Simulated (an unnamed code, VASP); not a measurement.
The cost of calculations on Ti3C2

The system is a crystal of composition Ti3C2. A relaxation of cell and atoms at the r²SCAN level (5 atoms, 12×12×12 k mesh) needed 2.9 min in the unnamed code, on 1 thread of an Intel Xeon Platinum 8375C (Ice Lake).

Starting cell: 5 atoms, space group R-3m, edges of 7.587 Å, angles of 23.4°, 12.06 Å³ per atom. Relaxation of cell and atoms, run with the unnamed code. Settings: plane waves to 500 eV with PAW; a 12×12×12 k mesh; no spin polarisation. r²SCAN took 2.9 min on 1 thread of an Intel Xeon Platinum 8375C (Ice Lake). Result: relaxed volume 12.07 Å³/atom, no gap.

Another cell: 5 atoms, space group R-3m, edges of 7.801 Å, angles of 22.7°, 12.43 Å³ per atom. Single point with forces and stress, run with VASP 6.6.1. Settings: plane waves to 600 eV with PAW (C, Ti_sv); a 12×12×12 k mesh; no spin polarisation; revPBE. Result: no gap, pressure 2.8 GPa, largest force 0.121 eV/Å.

The r²SCAN run was launched with:
    dft run input.yaml --threads 1 --pin off --max-ram 2560MiB --backend cpu --events-out ev --progress --plain --runs-dir out

Times are wall-clock times, each measured once on a host shared with other jobs, which makes it rough. The times of the unnamed code are those of a development build of December 2026. Results belong to these settings; their convergence is not shown here.
